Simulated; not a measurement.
# Sc2Ga4S at 2 levels of theory: results, times and hardware

The system is a periodic cell of composition Sc2Ga4S. A run at the r²SCAN level (7 atoms, 10×10×4 k mesh) finished in 7.3 min, on 1 thread of an Intel Xeon Platinum 8488C (Sapphire Rapids). Every run below took under ten minutes.

Cell: 7 atoms, edges of 4.087, 4.109 and 9.381 Å, angles of 87.1°, 77.3° and 60.2°, 19.00 Å³ per atom. Single points with forces, stress, bands on a path, DOS, Bader charges and populations, run with an electronic-structure code. Settings: a 10×10×4 k mesh; no spin polarisation. Hardware for each run: 1 thread of an Intel Xeon Platinum 8488C (Sapphire Rapids).
- PBE (plane waves to 420 eV with PAW): 3.9 min; no gap, pressure 0.0 GPa, largest force 0.002 eV/Å
- r²SCAN (plane waves to 500 eV with PAW; also fields on a grid): 7.3 min; no gap, pressure −1.9 GPa, largest force 0.220 eV/Å

No cost ratio is given, since the runs differ in settings.

The r²SCAN run was launched with `dft run input.yaml --threads 1 --pin off --max-ram 2560MiB --backend cpu --events-out ev --progress --plain --runs-dir out`.

Each time is the wall time of a single run on a shared host, where other jobs can slow it. The times of the program are those of a development build of December 2026. The results hold for the settings shown, and need not be converged.
